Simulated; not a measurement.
# C4H6F2Si at 3 levels of theory: results, times and hardware

C4H6F2Si has 13 atoms, and is taken here as neutral and with spin multiplicity 3, which need not be its ground state. A run at the PBE0-D4/def2-TZVP level (259 basis functions) finished in 27 s, on 4 threads of an Intel Xeon at 2.5 GHz. Every run below took under a minute.

Neighbour distances: Si–F 1.62 Å, Si–C 1.85 Å, C–C 1.34 Å, C–H 1.10 Å. Single points, computed with an electronic-structure code. Settings: def2-TZVP (259 functions); unrestricted; no search from other starts. Each run used 4 threads of an Intel Xeon at 2.5 GHz.

| Method | Energy (hartree) | Wall time | Notes |
| --- | --- | --- | --- |
| PBE-D4 | −644.77896 | 11 s | started from an earlier run |
| r²SCAN-D4 | −645.13347 | 19 s | started from an earlier run |
| PBE0-D4 | −644.82910 | 27 s |  |

No ratio to PBE-D4 is drawn for r²SCAN-D4 or PBE0-D4, because of different settings or a start from an earlier run.

The PBE0-D4 run was launched with `dft run in.yaml --threads 4 --pin off --events-out ev --progress --plain --max-ram 4787MiB`.

Each time is the wall time of a single run on a host shared with other jobs, which makes it rough. The times of the program are those of a development build of December 2026. Results belong to these settings; their convergence is not shown here.
